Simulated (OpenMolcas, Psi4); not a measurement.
# CH5BS at 7 levels of theory: results, times and hardware

CH5BS (SMILES [BH2-]SC) has 8 atoms, and is taken here with a charge of −1 and with spin multiplicity 2.

Neighbour distances: C–S 2.17 Å, B–S 1.76 Å, C–H 1.08 Å, B–H 1.19 to 1.20 Å. Single points, computed with OpenMolcas 26.06. Each run used 1 thread of an Arm Neoverse V1.

| Method | Basis | Energy (hartree) | Wall time | Notes |
| --- | --- | --- | --- | --- |
| HF | def2-SVP (71 functions) | −462.75927 | 6.3 s | unrestricted; also forces |
| B3LYP | 6-31G* (59 functions) | −464.12652 | 38 s | unrestricted; Cartesian functions; also forces |
| PBE0 | def2-SVP (71 functions) | −463.71959 | 43 s | unrestricted; also forces |
| TPSSh | def2-SVP (71 functions) | −463.98607 | 72 s | unrestricted; also forces |
| CCSD | STO-3G (24 functions) | −457.79993 | 3.0 s | 7 frozen orbitals; restricted open-shell |

On like hardware and at like settings, PBE0/def2-SVP took about 6.8 times as long as HF/def2-SVP. No ratio to HF/def2-SVP is drawn for B3LYP/6-31G* or CCSD/STO-3G, since the runs differ in settings. The highest filled level lies above zero in at least one run, where the extra charge is then held only by the finite basis.

Another geometry was used too. Neighbour distances: C–S 1.83 Å, B–S 1.74 Å, C–H 1.08 to 1.09 Å, B–H 1.17 Å. Single points, run with Psi4 1.11. Settings: aug-cc-pVDZ (118 functions); unrestricted.

| Method | Energy (hartree) | Correlation energy (hartree) | Notes |
| --- | --- | --- | --- |
| PBE | −463.87826 | – | also forces |
| HF | −462.96629 | – |  |
| MP2 | −463.36404 | −0.39774 | 7 frozen orbitals |

No ratio to PBE is drawn for MP2, since the runs differ in hardware and settings. The highest filled level lies above zero in at least one run, where the extra charge is then held only by the finite basis.

The MP2/aug-cc-pVDZ run was launched with `psi4 input.in input.out -n 1`.

Each time is the wall time of a single run on a host shared with other jobs, which makes it rough. Results belong to these settings; their convergence is not shown here.
